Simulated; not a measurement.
# C2H5GaO2 at 11 levels of theory: results, times and hardware

C2H5GaO2 (SMILES OC(O)=[CH][GaH2]) has 10 atoms, and is taken here as neutral and with spin multiplicity 1. A run at the CCSD(T)/def2-TZVPP level (242 basis functions) needed 3.5 min, on 4 threads of an Arm Neoverse V1. Every run below took under five minutes.

Neighbour distances include: Ga–C 1.92 Å, C–O 1.33 to 1.35 Å, C–C 1.34 Å, Ga–H 1.57 Å. Single points, computed with an electronic-structure code. Each run used 4 threads of an Arm Neoverse V1.

| Method | Basis | Energy (hartree) | Correlation energy (hartree) | HOMO–LUMO gap (eV) | Dipole (D) | Wall time | Notes |
| --- | --- | --- | --- | --- | --- | --- | --- |
| LDA | def2-TZVPP (242 functions) | −2149.76606 | – | 3.59 | – | 1.3 s |  |
| revPBE-D4 | def2-TZVPP (242 functions) | −2154.40334 | – | 3.69 | – | 2.3 s |  |
| B97M-V | def2-TZVPP (242 functions) | −2154.18275 | – | 3.99 | – | 9.5 s |  |
| r²SCAN-D4 | def2-TZVPP (242 functions) | −2154.46456 | – | 4.10 | 3.31 | 5.5 s | also forces |
| HSE06-D4 | def2-TZVPP (242 functions) | −2154.07791 | – | 4.78 | – | 3.6 s |  |
| PBE0-D4 | def2-TZVPP (242 functions) | −2154.09002 | – | 5.54 | – | 3.3 s |  |
| r²SCANh-D4 | def2-TZVPP (242 functions) | −2154.43989 | – | 4.80 | – | 6.0 s |  |
| B2PLYP | def2-TZVPP (242 functions) | −2154.05779 | – | – | – | 6.0 s | 13 frozen orbitals |
| MP2 | def2-QZVPP (467 functions) | −2153.07378 | −1.33275 | – | – | 25 s | 13 frozen orbitals |
| RPA@PBE | def2-TZVPP (242 functions) | −2153.21540 | −1.60208 | – | – | 5.5 s | 13 frozen orbitals |
| CCSD(T) | def2-TZVPP (242 functions) | −2152.77529 | −1.08510 | – | – | 3.5 min | 13 frozen orbitals |

On like hardware and at like settings, B2PLYP/def2-TZVPP took about 4.6 times as long as LDA/def2-TZVPP, RPA@PBE/def2-TZVPP about 4.2 times and CCSD(T)/def2-TZVPP about 160 times. No ratio to LDA/def2-TZVPP is drawn for r²SCAN-D4/def2-TZVPP or MP2/def2-QZVPP, since the runs differ in settings.

The CCSD(T)/def2-TZVPP run was launched with `dft run in.yaml --threads 4 --pin off --events-out ev --progress --plain --max-ram 10444MiB`.

Each time is the wall time of a single run on a shared host, where other jobs can slow it. The program was a development build of December 2026, and later builds may differ in speed. Unless noted, its times include a search for a lower state from other starts. The results hold for the settings shown, and need not be converged.
